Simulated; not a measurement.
The cost of calculations on Ga8As8H22

Ga8As8H22 has 38 atoms, and is taken here with a charge of −1 and with spin multiplicity 2. A run at the PBE-QIDH/def2-SVP level (622 basis functions) needed 32 s, on one NVIDIA H100 GPU and 4 threads of an AMD EPYC 7R13 (Zen 3), building on an earlier run. Every run below took under a minute.

Neighbour distances: Ga–As 2.46 to 2.55 Å, As–H 1.52 to 1.53 Å, Ga–H 1.58 Å. Single points, run with an electronic-structure code. Settings: def2-SVP (622 functions); unrestricted; no search from other starts; density fitting. Hardware for each run: one NVIDIA H100 GPU and 4 threads of an AMD EPYC 7R13 (Zen 3).

Method    Energy (hartree)  Wall time  Notes
PBE-D4    −33290.33625      9.0 s      started from an earlier run
PBE0-D4   −33291.21125      17 s
PBE-QIDH  −33285.70112      32 s       144 frozen orbitals; started from an earlier run

No ratio to PBE-D4 is drawn for PBE0-D4 or PBE-QIDH, because of different settings or a start from an earlier run. The highest filled level lies above zero in at least one run, where the extra charge is then held only by the finite basis.

The PBE-QIDH run was launched with:
    dft run in.yaml --threads 4 --pin off --events-out ev --progress --plain --max-ram 46080MiB --backend cuda --devices 0, --max-vram 37GiB

Times are wall-clock times, each measured once on a shared host, where other jobs can slow it. Other jobs may have used the GPU too. The times of the program are those of a development build of December 2026. The results hold for the settings shown, and need not be converged.
